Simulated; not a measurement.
# NaHg2 at 2 levels of theory: results, times and hardware

The system is a crystal of composition NaHg2. A run at the r²SCAN level (6 atoms, 10×10×6 k mesh) finished in 1.7 min, on 1 thread of an Intel Xeon Platinum 8259CL (Cascade Lake). Every run below took under five minutes.

Starting cell: 6 atoms, space group Cmcm, edges of 8.581, 8.581 and 4.159 Å, angles of 90°, 90° and 151.7°, 24.19 Å³ per atom. Relaxation of cell and atoms, run with an electronic-structure code. Settings: plane waves to 420 eV with PAW; a 4×4×4 k mesh; no spin polarisation. PBE took 2.2 min on 1 thread of an Intel Xeon Platinum 8259CL (Cascade Lake). Result: relaxed volume 26.00 Å³/atom, no gap.

Another cell: 6 atoms, space group Cmcm, edges of 8.330, 8.330 and 5.288 Å, angles of 90°, 90° and 154.6°, 26.26 Å³ per atom. Single point with forces and stress, computed with an electronic-structure code. Settings: plane waves to 500 eV with PAW; a 10×10×6 k mesh; no spin polarisation. r²SCAN took 1.7 min on 1 thread of an Intel Xeon Platinum 8259CL (Cascade Lake). Result: no gap, pressure −1.3 GPa, largest force 0.026 eV/Å.

The r²SCAN run was launched with `dft run input.yaml --threads 1 --pin off --max-ram 2560MiB --backend cpu --events-out ev --progress --plain --runs-dir out`.

Each time is the wall time of a single run on a shared host, where other jobs can slow it. The times of the program are those of a development build of December 2026. The results hold for the settings shown, and need not be converged.
